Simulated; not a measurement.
# What PBE and PBE0 cost for Ga7P7H20

Ga7P7H20 has 34 atoms, and is taken here with a charge of −1 and with spin multiplicity 2. A run at the PBE0-D4/def2-TZVP level (715 basis functions) took 32 s, on one NVIDIA H100 GPU and 2 threads of an AMD EPYC 7R13 (Zen 3). Every run below took under a minute.

Neighbour distances: Ga–P 2.36 to 2.47 Å, Ga–H 1.57 to 1.58 Å, P–H 1.43 Å. Single points, run with an electronic-structure code. Settings: def2-TZVP (715 functions); unrestricted; no search from other starts; density fitting. Each one ran with one NVIDIA H100 GPU and 2 threads of an AMD EPYC 7R13 (Zen 3).

| Method | Energy (hartree) | Wall time | Notes |
| --- | --- | --- | --- |
| PBE-D4 | −15872.76216 | 20 s | started from an earlier run |
| revPBE-D4 | −15874.57304 | 21 s | started from an earlier run |
| PBE0-D4 | −15873.26108 | 32 s |  |

No ratio to PBE-D4 is drawn for PBE0-D4, since the runs differ in settings. The highest filled level lies above zero in at least one run, where the extra charge is then held only by the finite basis.

The PBE0-D4 run was launched with `dft run in.yaml --threads 2 --pin off --events-out ev --progress --plain --max-ram 32768MiB --backend cuda --devices 0, --max-vram 18GiB`.

Times are wall-clock times, each measured once on a host shared with other jobs, which makes it rough. Other jobs may have used the GPU too. The times of the program are those of a development build of December 2026. The results hold for the settings shown, and need not be converged.
